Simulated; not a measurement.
C4H11Ga: results and run times by method

C4H11Ga has 16 atoms, and is taken here with a charge of +1 and with spin multiplicity 2. A run at the CCSD(T)/def2-SVP level (143 basis functions) finished in 8.0 s, on one NVIDIA H100 GPU and 2 threads of an AMD EPYC 7R13 (Zen 3), building on an earlier run. Every run below took under a minute.

Neighbour distances: Ga–C 1.99 Å, C–C 1.53 Å, Ga–H 1.60 Å, C–H 1.11 to 1.12 Å. Single points, computed with an electronic-structure code. Settings: unrestricted; no search from other starts.

Method        Basis                      Energy (hartree)  Correlation energy (hartree)  Wall time  Hardware                                            Notes
PBE-D4        def2-TZVP (238 functions)  −2083.10801       –                             6.5 s      2 threads, AMD EPYC 7R13 (Zen 3)                    started from an earlier run
CAM-B3LYP-D4  def2-TZVP (238 functions)  −2083.63584       –                             16 s       2 threads, AMD EPYC 7R13 (Zen 3)                    started from an earlier run
PBE0-D4       def2-TZVP (238 functions)  −2083.16943       –                             20 s       2 threads, AMD EPYC 7R13 (Zen 3)
CCSD(T)       def2-SVP (143 functions)   −2081.29811       −0.86559                      8.0 s      1 × NVIDIA H100 + 2 threads, AMD EPYC 7R13 (Zen 3)  13 frozen orbitals; started from an earlier run

No ratio to PBE-D4/def2-TZVP is drawn for CAM-B3LYP-D4/def2-TZVP, PBE0-D4/def2-TZVP or CCSD(T)/def2-SVP, because of different hardware or settings or a start from an earlier run.

The CCSD(T)/def2-SVP run was launched with:
    dft run in.yaml --threads 2 --pin off --events-out ev --progress --plain --max-ram 32768MiB --backend cuda --devices 0, --max-vram 18GiB

Times are wall-clock times, each measured once on a host shared with other jobs, which makes it rough. Other jobs may have used the GPU too. The program was a development build of December 2026, and later builds may differ in speed. The results hold for the settings shown, and need not be converged.
